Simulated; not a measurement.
# MnGaGe at 2 levels of theory: results, times and hardware

The system is a crystal of composition MnGaGe. A relaxation of cell and atoms at the r²SCAN level (6 atoms, 7×7×5 k mesh) took 5.4 min, on 2 threads of an Arm Neoverse V1.

Starting cell: 6 atoms, space group P4/nmm, edges of 3.946, 3.946 and 5.911 Å, angles of 90°, 15.34 Å³ per atom. Relaxations of cell and atoms, computed with an electronic-structure code. Settings: spin-polarised.

| Method | Basis | k mesh | Relaxed volume (Å³/atom) | Gap (eV) | Net moment (μB) | Wall time | Hardware | Notes |
| --- | --- | --- | --- | --- | --- | --- | --- | --- |
| PBE | PAW, 420 eV | 10×10×8 | 15.24 | none | 4.18 | 4.6 min | 2 threads, Intel Xeon Platinum 8375C (Ice Lake) | also populations |
| r²SCAN | PAW, 500 eV | 7×7×5 | 16.01 | none | 6.43 | 5.4 min | 2 threads, Arm Neoverse V1 | also fields on a grid |

No cost ratio is given, since the runs differ in hardware and settings.

The r²SCAN run was launched with `dft run input.yaml --threads 2 --pin off --max-ram 5632MiB --backend cpu --events-out ev --progress --plain --runs-dir out`.

Times are wall-clock times, each measured once on a shared host, where other jobs can slow it. The program was a development build of December 2026, and later builds may differ in speed. With spin, its times can include a search for a lower state. Some runs may not have reached the lowest state. Results belong to these settings; their convergence is not shown here.
